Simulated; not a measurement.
# What B97M-V and CCSD(T) cost for KLiNH3S

KLiNH3S has 7 atoms, and is taken here as neutral and with spin multiplicity 1. A run at the CCSD(T)/aug-pcseg-1 level (123 basis functions) took 25 s, on 1 thread of an Intel Xeon at 2.7 GHz.

Neighbour distances include: N–S 1.74 Å, K–Li 2.90 Å, Li–S 2.29 Å, S–H 1.33 Å. Single points, computed with an electronic-structure code. Settings: aug-pcseg-1 (123 functions). Each run used 1 thread of an Intel Xeon at 2.7 GHz.

| Method | Energy (hartree) | Correlation energy (hartree) | Wall time | Notes |
| --- | --- | --- | --- | --- |
| B97M-V | −1061.77267 | – | 26 s |  |
| HF | −1060.12653 | – | 3.0 s |  |
| B3LYP | −1062.08538 | – | 5.4 s |  |
| PBE0-D3(BJ) | −1061.64423 | – | 6.6 s |  |
| r²SCANh | −1061.91487 | – | 16 s |  |
| MP2 | −1060.60440 | −0.47781 | 4.5 s | 11 frozen orbitals |
| CCSD(T) | −1060.66680 | −0.54020 | 25 s | 11 frozen orbitals |

With matching settings and hardware, PBE0-D3(BJ) took about 2.2 times as long as HF. No ratio to HF is drawn for r²SCANh, MP2 or CCSD(T), because of different settings or searches for a lower state. MP2 gives 88 % of the correlation energy of CCSD(T).

The CCSD(T) run was launched with `dft run job.yaml --threads 1 --pin off --max-ram 2610MiB --events-out events.jsonl --progress --plain --runs-dir runs`.

Each time is the wall time of a single run on a host shared with other jobs, which makes it rough. The program was a development build of December 2026, and later builds may differ in speed. Unless noted, its times include a search for a lower state from other starts. The results hold for the settings shown, and need not be converged.
